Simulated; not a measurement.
# How long does r²SCAN take for Sr8Ti7CdO24?

The system is a supercell of composition Sr8Ti7CdO24 with a charge of −1 per cell. A run at the r²SCAN level (40 atoms, 1×1×1 shifted k mesh) needed 3.9 s, on one NVIDIA GB200 GPU and 8 threads of an Arm Neoverse V2.

Cell: 40 atoms, edges of 7.783 Å, angles of 90°, 11.79 Å³ per atom. Single point with forces, populations and analysis of states, run with an electronic-structure code. Settings: plane waves to 500 eV with PAW; a 1×1×1 shifted k mesh; spin-polarised; symmetry off. r²SCAN took 3.9 s on one NVIDIA GB200 GPU and 8 threads of an Arm Neoverse V2. Result: gap 0.08 eV, largest force 0.106 eV/Å, net moment 1.00 μB.

Starting cell: 40 atoms, edges of 7.783 Å, angles of 90°, 11.79 Å³ per atom. Its atoms' positions may differ from those above. Relaxation of the atoms, run with an electronic-structure code. Further output: populations. Settings: plane waves to 420 eV with PAW; a 1×1×1 shifted k mesh; spin-polarised; symmetry off. PBEsol took 9.1 s on one NVIDIA GB200 GPU and 8 threads of an Arm Neoverse V2. Result: gap 0.07 eV, net moment 1.00 μB.

The r²SCAN run was launched with `dft run in.yaml --threads 8 --pin off --max-ram 118750MiB --runs-dir r --events-out ev --progress --plain --backend cuda --devices 0, --max-vram 170GiB`.

Each time is the wall time of a single run on a shared host, where other jobs can slow it. Other jobs may have used the GPU too. The times of the program are those of a development build of December 2026. With spin, its times can include a search for a lower state. Gaps lie between the cell's highest filled and lowest empty level on the k mesh. The 1×1×1 mesh is coarse, and a denser one would cost more. Results belong to these settings; their convergence is not shown here.
